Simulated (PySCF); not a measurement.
# The cost of calculations on C9H9NS

C9H9NS (SMILES CCc1cc2ccsc2cn1) has 20 atoms, and is taken here as neutral and with spin multiplicity 1. An NMR calculation at the PBE0/pcSseg-1 level (239 basis functions) finished in 24 s in PySCF, on 2 threads of an Intel Xeon 6975P-C (Granite Rapids).

Neighbour distances: C–S 1.73 to 1.74 Å, C–N 1.32 to 1.35 Å, C–C 1.36 to 1.52 Å, C–H 1.09 to 1.10 Å. NMR calculations, run with PySCF 2.14.0 (with in-house routines). Settings: density fitting. Each one ran with 2 threads of an Intel Xeon 6975P-C (Granite Rapids).
- PBE0 (pcSseg-1, 239 functions; also field gradients): 24 s; mean C shielding 68.8 ppm, mean H shielding 26.65 ppm, HOMO–LUMO gap 5.37 eV
- ωB97X-D (pcSseg-2, 529 functions): 2.0 min; mean C shielding 63.1 ppm, mean H shielding 26.68 ppm, HOMO–LUMO gap 8.65 eV

No ratio is drawn from the two times, since the runs differ in settings.

Each time is the wall time of a single run on a shared host, where other jobs can slow it. The results hold for the settings shown, and need not be converged.
